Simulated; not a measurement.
# C2H2Al at 2 levels of theory: results, times and hardware

C2H2Al (SMILES C#[C][AlH+]) has 5 atoms, and is taken here with a charge of +1 and with spin multiplicity 3, which need not be its ground state. A run at the PBE0/def2-TZVPD level (135 basis functions) needed 27 s, on 1 thread of an AMD EPYC (Zen 3). Every run below took under a minute.

Neighbour distances: Al–C 1.83 Å, C–C 1.22 Å, Al–H 1.55 Å, C–H 1.08 Å. Single point, run with an electronic-structure code. Settings: def2-TZVPD (135 functions); unrestricted. PBE0 took 27 s on 1 thread of an AMD EPYC (Zen 3). Result: energy −319.14601 hartree.

Another geometry was used too. Neighbour distances: Al–C 1.88 Å, C–C 1.22 Å, Al–H 1.54 Å, C–H 1.06 Å. Single point, run with an electronic-structure code. Settings: def2-SVP (56 functions); unrestricted; no search from other starts. r²SCAN-D4 took 14 s on 1 thread of an AMD EPYC (Zen 3). Result: energy −319.11404 hartree.

The PBE0/def2-TZVPD run was launched with `dft run input.yaml --threads 1 --pin off --max-ram 2610MiB --events-out events.jsonl --progress --plain --runs-dir runs`.

Times are wall-clock times, each measured once on a shared host, where other jobs can slow it. The times of the program are those of a development build of December 2026. Unless noted, its times include a search for a lower state from other starts. The results hold for the settings shown, and need not be converged.
